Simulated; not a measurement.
# How long does CCSD(T) take for SnH6O?

SnH6O has 8 atoms, and is taken here as neutral and with spin multiplicity 1. A run at the CCSD(T)/def2-TZVPP level (165 basis functions) needed 74 s, on 2 threads of an Arm Neoverse N1.

Neighbour distances: Sn–O 1.97 Å, Sn–H 1.70 to 1.71 Å, O–H 0.96 Å, H–H 0.75 Å. No bond of normal length joins SnH4O and H2, which come within 2.48 Å. The geometry need not be a minimum. Single points, run with an electronic-structure code. Settings: core potential. Hardware for each run: 2 threads of an Arm Neoverse N1.

| Method | Basis | Energy (hartree) | Correlation energy (hartree) | HOMO–LUMO gap (eV) | Wall time | Notes |
| --- | --- | --- | --- | --- | --- | --- |
| BLYP-D4 | def2-TZVPP (165 functions) | −293.05573 | – | – | 2.5 s |  |
| PBE-D4 | def2-TZVPP (165 functions) | −293.03028 | – | – | 2.4 s |  |
| B97M-V | def2-TZVPP (165 functions) | −293.10919 | – | – | 12 s |  |
| r²SCAN-D4 | def2-TZVPP (165 functions) | −293.16600 | – | – | 4.9 s |  |
| B3LYP-D4 | def2-TZVPP (165 functions) | −293.21780 | – | – | 3.4 s |  |
| PBE0-D4 | def2-TZVPP (165 functions) | −293.04441 | – | 7.70 | 3.6 s |  |
| ωB97M-V | def2-TZVPP (165 functions) | −293.03016 | – | – | 12 s |  |
| PBE-QIDH | def2-TZVPP (165 functions) | −292.83922 | – | – | 7.0 s | 5 frozen orbitals |
| MP2 | def2-QZVPP (319 functions) | −292.55950 | −0.85301 | – | 17 s | 5 frozen orbitals |
| RPA@PBE | def2-TZVPP (165 functions) | −292.63326 | −0.97177 | – | 7.0 s | 5 frozen orbitals |
| CCSD(T) | def2-TZVPP (165 functions) | −292.35550 | −0.65573 | – | 74 s | 5 frozen orbitals |

On like hardware and at like settings, PBE-QIDH/def2-TZVPP took about 2.9 times as long as PBE-D4/def2-TZVPP, RPA@PBE/def2-TZVPP about 2.9 times and CCSD(T)/def2-TZVPP about 31 times. No ratio to PBE-D4/def2-TZVPP is drawn for MP2/def2-QZVPP, since the runs differ in settings.

The CCSD(T)/def2-TZVPP run was launched with `dft run in.yaml --threads 2 --pin off --events-out ev --progress --plain --max-ram 4352MiB`.

Times are wall-clock times, each measured once on a host shared with other jobs, which makes it rough. The times of the program are those of a development build of December 2026. Unless noted, its times include a search for a lower state from other starts. The results hold for the settings shown, and need not be converged.
